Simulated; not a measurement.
# Timings for CH2CuKOSi: MP2 and CCSD(T)

CH2CuKOSi has 7 atoms, and is taken here as neutral and with spin multiplicity 1. A run at the CCSD(T)/def2-SVP level (111 basis functions) finished in 26 s, on 2 threads of an Arm Neoverse V1. Every run below took under a minute.

Neighbour distances include: K–Cu 3.23 Å, Cu–C 1.92 Å, K–Si 3.43 Å, K–O 2.41 Å. Single points, computed with an electronic-structure code. Each run used 2 threads of an Arm Neoverse V1.
- MP2 (def2-TZVPP, 229 functions; 17 frozen orbitals): 14 s; energy −2642.54483 hartree, correlation energy −1.57687 hartree
- CCSD(T) (def2-SVP, 111 functions; 17 frozen orbitals): 26 s; energy −2641.30720 hartree, correlation energy −0.89238 hartree

No ratio is drawn from the two times, since the runs differ in settings.

The CCSD(T)/def2-SVP run was launched with `dft run input.yaml --threads 2 --pin off --max-ram 4350MiB --events-out events.jsonl --progress --plain --runs-dir runs`.

Each time is the wall time of a single run on a host shared with other jobs, which makes it rough. The times of the program are those of a development build of December 2026. Unless noted, its times include a search for a lower state from other starts. Results belong to these settings; their convergence is not shown here.
